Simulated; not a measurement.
# GaSiHOCl: results and run times by method

GaSiHOCl has 5 atoms, and is taken here with a charge of +1 and with spin multiplicity 1. A run at the r²SCAN-D4/def2-SVP level (87 basis functions) needed 1.4 s, on 2 threads of an Intel Xeon Platinum 8259CL (Cascade Lake). Every run below took under ten seconds.

Neighbour distances: Ga–Cl 2.57 Å, Ga–O 2.15 Å, Si–O 1.52 Å, Cl–H 1.27 Å. Single points, computed with an electronic-structure code. Each one ran with 2 threads of an Intel Xeon Platinum 8259CL (Cascade Lake).
- r²SCAN-D4 (def2-SVP, 87 functions; no search from other starts): 1.4 s; energy −2749.51194 hartree, HOMO–LUMO gap 4.14 eV
- HF (STO-3G, 42 functions): 2.4 s; energy −2715.26399 hartree

No cost ratio is given, since the runs differ in settings.

The r²SCAN-D4/def2-SVP run was launched with `dft run input.yaml --threads 2 --pin off --max-ram 4350MiB --events-out events.jsonl --progress --plain --runs-dir runs`.

Times are wall-clock times, each measured once on a shared host, where other jobs can slow it. The times of the program are those of a development build of December 2026. Unless noted, its times include a search for a lower state from other starts. Results belong to these settings; their convergence is not shown here.
